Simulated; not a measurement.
# How long does PBE0 take for C2H4O3Zr?

C2H4O3Zr has 10 atoms, and is taken here as neutral and with spin multiplicity 1. A geometry optimisation at the PBE0-D4/def2-TZVP level (219 basis functions) needed 44 s, on 4 threads of an Arm Neoverse V2. Every run below took under a minute.

Neighbour distances include: Zr–O 1.89 Å, Zr–C 2.20 Å, C–C 1.21 Å, Zr–H 2.54 Å. Single points, computed with an electronic-structure code. Hardware for each run: 2 threads of an Arm Neoverse V2.
- r²SCAN-D4 (def2-SVP, 121 functions; no search from other starts; core potential): 2.8 s; energy −351.10219 hartree, HOMO–LUMO gap 5.52 eV
- HF (STO-3G, 56 functions): 0.52 s; energy −3802.04650 hartree

No cost ratio is given, since the runs differ in settings.

Neighbour distances at the start include: Zr–O 1.89 Å, Zr–C 2.20 Å, C–C 1.21 Å, Zr–H 2.54 to 2.55 Å. Geometry optimisation, computed with an electronic-structure code. Settings: def2-TZVP (219 functions); core potential. PBE0-D4 took 44 s on 4 threads of an Arm Neoverse V2. Result: energy −351.27546 hartree, dipole 2.64 D.

The PBE0-D4/def2-TZVP run was launched with `dft run in.yaml --threads 4 --pin off --events-out ev --progress --plain --max-ram 11315MiB`.

Times are wall-clock times, each measured once on a host shared with other jobs, which makes it rough. The times of the program are those of a development build of December 2026. Unless noted, its times include a search for a lower state from other starts. Results belong to these settings; their convergence is not shown here.
